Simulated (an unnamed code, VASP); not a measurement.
# How long does HSE06 take for Si25C24Br?

The system is a slab of composition Si25C24Br. A run at the HSE06 level (50 atoms, 1×1×1 k mesh) needed 2.2 min in the unnamed code, on one NVIDIA H100 GPU and 2 threads of an AMD EPYC 7R13 (Zen 3).

Cell: 50 atoms, edges of 15.427, 15.427 and 15.000 Å, angles of 90°, 90° and 120°. Single points with forces, populations and analysis of states, run with the unnamed code. Settings: a 1×1×1 k mesh; spin-polarised. Hardware for each run: one NVIDIA H100 GPU and 2 threads of an AMD EPYC 7R13 (Zen 3).
- r²SCAN (plane waves to 500 eV with PAW): 50 s; gap 1.29 eV, largest force 0.417 eV/Å, net moment 1.00 μB
- HSE06 (plane waves to 420 eV with PAW): 2.2 min; largest force 0.505 eV/Å

No ratio is drawn from the two times, since the runs differ in settings. At one k point in this cell, the results of HSE06 may be off. A busy host probably lengthened the run of r²SCAN.

The cell is the same as above. Single points with forces, stress and populations, computed with VASP 6.6.1. Settings: a 1×1×1 k mesh; spin-polarised.
- PBEsol (plane waves to 520 eV with PAW (Br, C, Si)): gap 0.66 eV, largest force 0.022 eV/Å, net moment 1.00 μB
- r²SCAN (plane waves to 580 eV with PAW (Br, C, Si); also fields on a grid): gap 1.29 eV, largest force 0.445 eV/Å, net moment 1.00 μB

The HSE06 run was launched with `dft run in.yaml --threads 2 --pin off --max-ram 20900MiB --runs-dir r --events-out ev --progress --plain --backend cuda --devices 0, --max-vram 18GiB`.

Each time is the wall time of a single run on a shared host, where other jobs can slow it. Other jobs may have used the GPU too. The times of the unnamed code are those of a development build of December 2026. With spin, its times can include a search for a lower state. Gaps lie between the cell's highest filled and lowest empty level on the k mesh. Results belong to these settings; their convergence is not shown here.
